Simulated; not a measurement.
# The cost of calculations on Sb2

Sb2 (SMILES [Sb]#[Sb]) has 2 atoms, and is taken here as neutral and with spin multiplicity 1. A run at the CCSD(T)/def2-QZVPP level (164 basis functions) finished in 11 s, on one NVIDIA H100 GPU and 2 threads of an AMD EPYC 7R13 (Zen 3). Every run below took under a minute.

Neighbour distances: Sb–Sb 2.46 Å. Single points, computed with an electronic-structure code. Settings: core potential.

| Method | Basis | Energy (hartree) | Correlation energy (hartree) | HOMO–LUMO gap (eV) | Wall time | Hardware | Notes |
| --- | --- | --- | --- | --- | --- | --- | --- |
| LDA | def2-TZVPP (100 functions) | −479.81419 | – | 2.36 | 0.96 s | 2 threads, AMD EPYC 7R13 (Zen 3) |  |
| revPBE-D4 | def2-TZVPP (100 functions) | −480.63692 | – | 2.39 | 0.71 s | 2 threads, AMD EPYC 7R13 (Zen 3) |  |
| B97M-V | def2-TZVPP (100 functions) | −480.51945 | – | 2.58 | 3.2 s | 2 threads, AMD EPYC 7R13 (Zen 3) |  |
| r²SCAN-D4 | def2-TZVPP (100 functions) | −480.72159 | – | 2.62 | 2.2 s | 2 threads, AMD EPYC 7R13 (Zen 3) | also forces |
| HSE06-D4 | def2-TZVPP (100 functions) | −480.54455 | – | 3.03 | 1.6 s | 2 threads, AMD EPYC 7R13 (Zen 3) |  |
| PBE0-D4 | def2-TZVPP (100 functions) | −480.54725 | – | 3.77 | 1.4 s | 2 threads, AMD EPYC 7R13 (Zen 3) |  |
| r²SCANh-D4 | def2-TZVPP (100 functions) | −480.69508 | – | 3.14 | 2.0 s | 2 threads, AMD EPYC 7R13 (Zen 3) |  |
| B2PLYP | def2-TZVPP (100 functions) | −480.12720 | – | – | 2.5 s | 2 threads, AMD EPYC 7R13 (Zen 3) | 8 frozen orbitals |
| RPA@PBE | def2-TZVPP (100 functions) | −479.41009 | −0.89511 | – | 2.4 s | 2 threads, AMD EPYC 7R13 (Zen 3) | 8 frozen orbitals |
| CCSD(T) | def2-TZVPP (100 functions) | −479.22186 | −0.67957 | – | 7.0 s | 2 threads, AMD EPYC 7R13 (Zen 3) | 8 frozen orbitals |
| CCSD(T) | def2-QZVPP (164 functions) | −479.64834 | −1.10336 | – | 11 s | 1 × NVIDIA H100 + 2 threads, AMD EPYC 7R13 (Zen 3) | 8 frozen orbitals |

No ratio to LDA/def2-TZVPP is drawn for the higher levels, because of different hardware or settings or a very short run. A busy host probably lengthened the run of CCSD(T)/def2-QZVPP.

The CCSD(T)/def2-QZVPP run was launched with `dft run in.yaml --threads 2 --pin off --events-out ev --progress --plain --max-ram 32768MiB --backend cuda --devices 0, --max-vram 18GiB`.

Times are wall-clock times, each measured once on a host shared with other jobs, which makes it rough. Other jobs may have used the GPU too. The program was a development build of December 2026, and later builds may differ in speed. Unless noted, its times include a search for a lower state from other starts. The results hold for the settings shown, and need not be converged.
